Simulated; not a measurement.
# Timings for C6H7ClO: r²SCAN, CCSD(T) and more

C6H7ClO (SMILES ClCC1=COC=CC1) has 15 atoms, and is taken here as neutral and with spin multiplicity 1. A run at the CCSD(T)/def2-SVP level (151 basis functions) needed 40 s, on 4 threads of an Arm Neoverse V1.

Neighbour distances: C–Cl 1.83 Å, C–O 1.36 to 1.37 Å, C–C 1.34 to 1.51 Å, C–H 1.09 to 1.11 Å. Single points, run with an electronic-structure code. Each one ran with 4 threads of an Arm Neoverse V1.

| Method | Basis | Energy (hartree) | Correlation energy (hartree) | Wall time | Notes |
| --- | --- | --- | --- | --- | --- |
| MP2 | def2-TZVPP (357 functions) | −767.11669 | −1.38526 | 12 s | 12 frozen orbitals |
| CCSD(T) | def2-SVP (151 functions) | −766.44404 | −1.21590 | 40 s | 12 frozen orbitals |

No ratio is drawn from the two times, since the runs differ in settings.

Another geometry was used too. Neighbour distances: C–Cl 1.78 Å, C–O 1.36 Å, C–C 1.32 to 1.51 Å, C–H 1.08 to 1.10 Å. Single point, computed with an electronic-structure code. Settings: def2-SVP (151 functions); no search from other starts. r²SCAN-D4 took 2.2 s on 4 threads of an Arm Neoverse V1. Result: energy −767.65569 hartree.

The CCSD(T)/def2-SVP run was launched with `dft run input.yaml --threads 4 --pin off --max-ram 7830MiB --events-out events.jsonl --progress --plain --runs-dir runs`.

Times are wall-clock times, each measured once on a host shared with other jobs, which makes it rough. The program was a development build of December 2026, and later builds may differ in speed. Unless noted, its times include a search for a lower state from other starts. The results hold for the settings shown, and need not be converged.
